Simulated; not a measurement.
# N3H2Se: results and run times by method

N3H2Se (SMILES N=N[Se+]=N) has 6 atoms, and is taken here with a charge of +1 and with spin multiplicity 1. A run at the r²SCAN-D4/def2-SVP level (84 basis functions) needed 1.1 s, on 2 threads of an Arm Neoverse V2.

Neighbour distances: N–Se 1.64 to 1.74 Å, N–N 1.19 Å, N–H 1.01 to 1.04 Å. Single points, computed with an electronic-structure code. Each run used 2 threads of an Arm Neoverse V2.

| Method | Basis | Energy (hartree) | Wall time | Notes |
| --- | --- | --- | --- | --- |
| r²SCAN-D4 | def2-SVP (84 functions) | −2566.04800 | 1.1 s | no search from other starts |
| HF | STO-3G (35 functions) | −2535.47679 | 0.18 s |  |

No ratio is drawn from the two times, since the runs differ in settings.

The r²SCAN-D4/def2-SVP run was launched with `dft run input.yaml --threads 2 --pin off --max-ram 4350MiB --events-out events.jsonl --progress --plain --runs-dir runs`.

Each time is the wall time of a single run on a host shared with other jobs, which makes it rough. The times of the program are those of a development build of December 2026. Unless noted, its times include a search for a lower state from other starts. The results hold for the settings shown, and need not be converged.
